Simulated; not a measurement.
# How long does PBE0 take for Zn2Br4?

Zn2Br4 has 6 atoms, and is taken here with a charge of −1 and with spin multiplicity 2. A run at the PBE0-D4/def2-TZVPD level (330 basis functions) finished in 43 s, on 4 threads of an Arm Neoverse V1, building on an earlier run. Every run below took under a minute.

Neighbour distances: Zn–Br 2.32 to 2.63 Å, Zn–Zn 2.47 Å. Single points, computed with an electronic-structure code. Settings: def2-TZVPD (330 functions); unrestricted; no search from other starts; started from an earlier run. Hardware for each run: 4 threads of an Arm Neoverse V1.
- PBE-D4: 21 s; energy −13853.68386 hartree
- PBE0-D4: 43 s; energy −13854.08236 hartree

No cost ratio is given, because of a start from an earlier run.

The PBE0-D4 run was launched with `dft run in.yaml --threads 4 --pin off --events-out ev --progress --plain --max-ram 8704MiB`.

Each time is the wall time of a single run on a host shared with other jobs, which makes it rough. The program was a development build of December 2026, and later builds may differ in speed. Results belong to these settings; their convergence is not shown here.
